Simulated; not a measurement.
# What PBE and r²SCAN cost for Ti2MoTe2

The system is a crystal of composition Ti2MoTe2. A run at the r²SCAN level (5 atoms, 12×12×12 k mesh) needed 44 s, on 1 thread of an Intel Xeon 6975P-C (Granite Rapids). Every run below took under five minutes.

Cell: 5 atoms, space group I4/mmm, edges of 9.671 Å, angles of 159.4°, 159.4° and 29.3°, 22.41 Å³ per atom. Single points with forces and stress, computed with an electronic-structure code. Settings: a 12×12×12 k mesh; no spin polarisation. Each one ran with 1 thread of an Intel Xeon 6975P-C (Granite Rapids).
- PBE (plane waves to 420 eV with PAW; also bands on a path, DOS, Bader charges, populations and fields on a grid): 95 s; no gap, pressure 0.0 GPa, largest force 0.001 eV/Å
- r²SCAN (plane waves to 500 eV with PAW): 44 s; no gap, pressure −0.8 GPa, largest force 0.137 eV/Å

No cost ratio is given, since the runs differ in settings.

The r²SCAN run was launched with `dft run input.yaml --threads 1 --pin off --max-ram 2560MiB --backend cpu --events-out ev --progress --plain --runs-dir out`.

Each time is the wall time of a single run on a host shared with other jobs, which makes it rough. The times of the program are those of a development build of December 2026. Results belong to these settings; their convergence is not shown here.
